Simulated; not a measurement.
# How long does RPA@PBE take for Ni2H3?

Ni2H3 has 5 atoms, and is taken here with a charge of +1 and with spin multiplicity 3, which need not be its ground state. A run at the RPA@PBE/def2-TZVP level (108 basis functions) needed 27 s, on 4 threads of an Arm Neoverse V2, building on an earlier run. Every run below took under a minute.

Neighbour distances: Ni–Ni 2.52 Å, Ni–H 1.57 to 1.73 Å. Single points, run with an electronic-structure code. Settings: def2-TZVP (108 functions); unrestricted; no search from other starts; started from an earlier run. Each one ran with 4 threads of an Arm Neoverse V2.

| Method | Energy (hartree) | Correlation energy (hartree) | Wall time | Notes |
| --- | --- | --- | --- | --- |
| PBE-D4 | −3017.70581 | – | 18 s |  |
| r²SCAN-D4 | −3018.14394 | – | 12 s |  |
| HF | −3015.12293 | – | 3.6 s |  |
| CAM-B3LYP-D4 | −3018.36392 | – | 8.5 s |  |
| LC-ωPBE | −3017.78077 | – | 7.0 s |  |
| r²SCAN0-D4 | −3018.04336 | – | 18 s |  |
| PBE-QIDH | −3017.33138 | – | 7.5 s | 10 frozen orbitals |
| RPA@PBE | −3016.69564 | −1.88254 | 27 s | 10 frozen orbitals |

No ratio to PBE-D4 is drawn for the higher levels, because of a start from an earlier run.

The RPA@PBE run was launched with `dft run in.yaml --threads 4 --pin off --events-out ev --progress --plain --max-ram 3916MiB`.

Each time is the wall time of a single run on a shared host, where other jobs can slow it. The program was a development build of December 2026, and later builds may differ in speed. The results hold for the settings shown, and need not be converged.
